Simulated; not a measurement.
# How long does HSE06 take for Sn24O47?

The system is a supercell of composition Sn24O47 with a charge of +2 per cell. A run at the HSE06 level (71 atoms, 1×1×1 shifted k mesh) needed 33 s, on one NVIDIA H100 GPU and 4 threads of an AMD EPYC 7R13 (Zen 3). Every run below took under a minute.

Cell: 71 atoms, edges of 9.538, 9.538 and 9.636 Å, angles of 90°, 12.35 Å³ per atom. Single points with forces, populations and analysis of states, computed with an electronic-structure code. Settings: a 1×1×1 shifted k mesh; no spin polarisation; symmetry off. Each run used one NVIDIA H100 GPU and 4 threads of an AMD EPYC 7R13 (Zen 3).
- LDA (plane waves to 420 eV with PAW): 8.7 s; gap 1.78 eV, largest force 0.129 eV/Å
- PBE (plane waves to 420 eV with PAW): 8.4 s; gap 1.90 eV, largest force 0.149 eV/Å
- r²SCAN (plane waves to 500 eV with PAW): 13 s; gap 2.39 eV, largest force 0.110 eV/Å
- HSE06 (plane waves to 420 eV with PAW): 33 s; gap 3.50 eV, largest force 0.322 eV/Å

No ratio to PBE is drawn for r²SCAN or HSE06, because of different settings or a GPU on a shared host. The gap is 1.60 eV wider with HSE06 than with PBE.

The HSE06 run was launched with `dft run in.yaml --threads 4 --pin off --max-ram 61750MiB --runs-dir r --events-out ev --progress --plain --backend cuda --devices 0, --max-vram 37GiB`.

Times are wall-clock times, each measured once on a host shared with other jobs, which makes it rough. Other jobs may have used the GPU too. The times of the program are those of a development build of December 2026. Gaps lie between the cell's highest filled and lowest empty level on the k mesh. Results belong to these settings; their convergence is not shown here.
